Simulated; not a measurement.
# The cost of calculations on CH4O2SW

CH4O2SW has 9 atoms, and is taken here with a charge of −1 and with spin multiplicity 2. A run at the PBE0/def2-TZVPD level (242 basis functions) finished in 7.8 s, on 2 threads of an Intel Xeon 6975P-C (Granite Rapids). Every run below took under a minute.

Neighbour distances include: W–S 2.14 Å, W–O 1.70 to 1.87 Å, W–C 2.10 Å, O–H 0.96 Å. Single point, run with an electronic-structure code. Settings: def2-TZVPD (242 functions); unrestricted; no search from other starts; core potential. PBE0 took 7.8 s on 2 threads of an Intel Xeon 6975P-C (Granite Rapids). Result: energy −656.17431 hartree.

Another geometry was used too. Neighbour distances include: W–S 2.13 Å, W–O 1.70 to 1.87 Å, W–C 2.10 Å, O–H 0.96 Å. Single point with forces, run with an electronic-structure code. Settings: def2-SVPD (160 functions); unrestricted; core potential. BHLYP took 17 s on 4 threads of an Arm Neoverse V1. Result: energy −655.91005 hartree.

The PBE0/def2-TZVPD run was launched with `dft run input.yaml --threads 2 --pin off --max-ram 5220MiB --events-out events.jsonl --progress --plain --runs-dir runs`.

Each time is the wall time of a single run on a shared host, where other jobs can slow it. The program was a development build of December 2026, and later builds may differ in speed. Unless noted, its times include a search for a lower state from other starts. Results belong to these settings; their convergence is not shown here.
